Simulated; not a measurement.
# RbPO3 at 2 levels of theory: results, times and hardware

The system is a crystal of composition RbPO3. A relaxation of cell and atoms at the r²SCAN+rVV10 level (10 atoms, 6×6×6 k mesh) needed 42 s, on 4 threads of an Arm Neoverse V1. Every run below took under a minute.

Starting cell: 10 atoms, space group P6_3/mmc, edges of 6.006, 6.006 and 4.485 Å, angles of 90°, 90° and 120°, 14.01 Å³ per atom. Relaxation of cell and atoms, computed with an electronic-structure code. Further output: fields on a grid. Settings: plane waves to 500 eV with PAW; a 6×6×6 k mesh; no spin polarisation. r²SCAN+rVV10 took 42 s on 4 threads of an Arm Neoverse V1. Result: relaxed volume 13.68 Å³/atom, gap 5.37 eV.

Starting cell: 10 atoms, space group P6_3/mmc, edges of 6.351, 6.351 and 5.658 Å, angles of 90°, 90° and 120°, 19.76 Å³ per atom. Relaxation of cell and atoms, computed with an electronic-structure code. Settings: plane waves to 420 eV with PAW; a 6×6×6 k mesh; no spin polarisation. PBEsol took 50 s on 4 threads of an Arm Neoverse V1. Result: relaxed volume 14.01 Å³/atom, gap 4.41 eV.

The r²SCAN+rVV10 run was launched with `dft run input.yaml --threads 4 --pin off --max-ram 4608MiB --backend cpu --events-out ev --progress --plain --runs-dir out`.

Each time is the wall time of a single run on a shared host, where other jobs can slow it. The times of the program are those of a development build of December 2026. Gaps are read on the k mesh, which can miss the band edges. Results belong to these settings; their convergence is not shown here.
